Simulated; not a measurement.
# BNHOClF: results and run times by method

BNHOClF has 6 atoms, and is taken here as neutral and with spin multiplicity 2. A run at the PBE0/def2-TZVPD level (209 basis functions) needed 11 s, on 2 threads of an Arm Neoverse V1. Every run below took under a minute.

Neighbour distances include: B–Cl 1.79 Å, N–O 1.35 Å, B–F 1.34 Å, B–O 1.46 Å. Single points, computed with an electronic-structure code. Settings: unrestricted. Hardware for each run: 1 thread of an AMD EPYC (Zen 3).

| Method | Basis | Energy (hartree) | Wall time | Notes |
| --- | --- | --- | --- | --- |
| r²SCAN-D4 | def2-SVP (79 functions) | −715.01547 | 8.7 s | no search from other starts |
| HF | STO-3G (30 functions) | −705.21571 | 1.3 s |  |

No cost ratio is given, since the runs differ in settings.

Another geometry was used too. Neighbour distances include: B–Cl 1.95 Å, N–O 1.55 Å, B–F 1.39 Å, B–O 1.40 Å. Single point, run with an electronic-structure code. Settings: def2-TZVPD (209 functions); unrestricted. PBE0 took 11 s on 2 threads of an Arm Neoverse V1. Result: energy −715.15823 hartree.

The PBE0/def2-TZVPD run was launched with `dft run input.yaml --threads 2 --pin off --max-ram 4350MiB --events-out events.jsonl --progress --plain --runs-dir runs`.

Times are wall-clock times, each measured once on a host shared with other jobs, which makes it rough. The program was a development build of December 2026, and later builds may differ in speed. Unless noted, its times include a search for a lower state from other starts. The results hold for the settings shown, and need not be converged.
